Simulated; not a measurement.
C2H4ClNOSi: results and run times by method

C2H4ClNOSi (SMILES O[SiH](Cl)C1=CN1) has 10 atoms, and is taken here as neutral and with spin multiplicity 1. A run at the CCSD(T)/def2-TZVPP level (264 basis functions) needed 4.1 min, on 4 threads of an Arm Neoverse V1. Every run below took under five minutes.

Neighbour distances include: Si–Cl 2.05 Å, Si–O 1.63 Å, Si–C 1.82 Å, C–N 1.45 to 1.56 Å. Single points, computed with an electronic-structure code. Each one ran with 4 threads of an Arm Neoverse V1.

Method     Basis                       Energy (hartree)  Correlation energy (hartree)  HOMO–LUMO gap (eV)  Dipole (D)  Wall time  Notes
PBE-D4     def2-TZVPP (264 functions)  −957.81625        –                             2.98                1.67        3.1 s      also forces
r²SCAN-D4  def2-TZVPP (264 functions)  −958.22048        –                             3.39                1.75        6.0 s      also forces
B3LYP-D4   def2-TZVPP (264 functions)  −958.43482        –                             4.78                1.72        6.5 s      also forces
PBE0-D4    def2-TZVPP (264 functions)  −957.88306        –                             5.22                –           3.8 s
ωB97X-V    def2-TZVPP (264 functions)  −958.20482        –                             9.79                –           9.5 s
B2PLYP     def2-TZVPP (264 functions)  −957.97928        –                             –                   –           7.5 s      14 frozen orbitals
MP2        def2-QZVPP (488 functions)  −957.07923        −1.14312                      –                   –           36 s       14 frozen orbitals
CCSD(T)    def2-TZVPP (264 functions)  −957.04887        −1.14437                      –                   –           4.1 min    14 frozen orbitals

With matching settings and hardware, r²SCAN-D4/def2-TZVPP took about 2.0 times as long as PBE-D4/def2-TZVPP, and B3LYP-D4/def2-TZVPP about 2.1 times. No ratio to PBE-D4/def2-TZVPP is drawn for the other higher levels, since the runs differ in settings.

The CCSD(T)/def2-TZVPP run was launched with:
    dft run in.yaml --threads 4 --pin off --events-out ev --progress --plain --max-ram 10444MiB

Each time is the wall time of a single run on a host shared with other jobs, which makes it rough. The times of the program are those of a development build of December 2026. Unless noted, its times include a search for a lower state from other starts. Results belong to these settings; their convergence is not shown here.
